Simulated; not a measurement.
# TaH3O4 at 3 levels of theory: results, times and hardware

TaH3O4 has 8 atoms, and is taken here with a charge of −1 and with spin multiplicity 2. A run at the PBE0-D4/def2-TZVPD level (230 basis functions) finished in 23 s, on 4 threads of an Arm Neoverse V1, building on an earlier run. Every run below took under a minute.

Neighbour distances: Ta–O 1.90 to 1.94 Å, O–O 1.48 Å, Ta–H 1.78 Å, O–H 0.97 Å. Single points, run with an electronic-structure code. Settings: def2-TZVPD (230 functions); unrestricted; no search from other starts; core potential; started from an earlier run. Each one ran with 4 threads of an Arm Neoverse V1.

| Method | Energy (hartree) | Wall time |
| --- | --- | --- |
| PBE-D4 | −359.69028 | 15 s |
| r²SCAN-D4 | −359.83609 | 37 s |
| PBE0-D4 | −359.60756 | 23 s |

No ratio to PBE-D4 is drawn for r²SCAN-D4 or PBE0-D4, because of a start from an earlier run. The highest filled level lies above zero in at least one run, where the extra charge is then held only by the finite basis.

The PBE0-D4 run was launched with `dft run in.yaml --threads 4 --pin off --events-out ev --progress --plain --max-ram 3916MiB`.

Times are wall-clock times, each measured once on a shared host, where other jobs can slow it. The times of the program are those of a development build of December 2026. The results hold for the settings shown, and need not be converged.
